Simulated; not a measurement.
# Timings for Fe3GaN: PBE and r²SCAN

The system is a crystal of composition Fe3GaN. A run at the r²SCAN level (5 atoms, 10×10×10 k mesh) needed 15 s, on 1 thread of an Arm Neoverse V2.

Cell: 5 atoms, space group Pm-3m, edges of 3.729 Å, angles of 90°, 10.37 Å³ per atom. Single points with forces and stress, computed with an electronic-structure code. Settings: a 10×10×10 k mesh; no spin polarisation. Each run used 1 thread of an Arm Neoverse V2.
- PBE (plane waves to 420 eV with PAW): 4.9 s; no gap, pressure −1.7 GPa
- r²SCAN (plane waves to 500 eV with PAW): 15 s; no gap, pressure −8.8 GPa

No cost ratio is given, since the runs differ in settings.

The r²SCAN run was launched with `dft run input.yaml --threads 1 --pin off --max-ram 2560MiB --backend cpu --events-out ev --progress --plain --runs-dir out`.

Times are wall-clock times, each measured once on a host shared with other jobs, which makes it rough. The program was a development build of December 2026, and later builds may differ in speed. The results hold for the settings shown, and need not be converged.
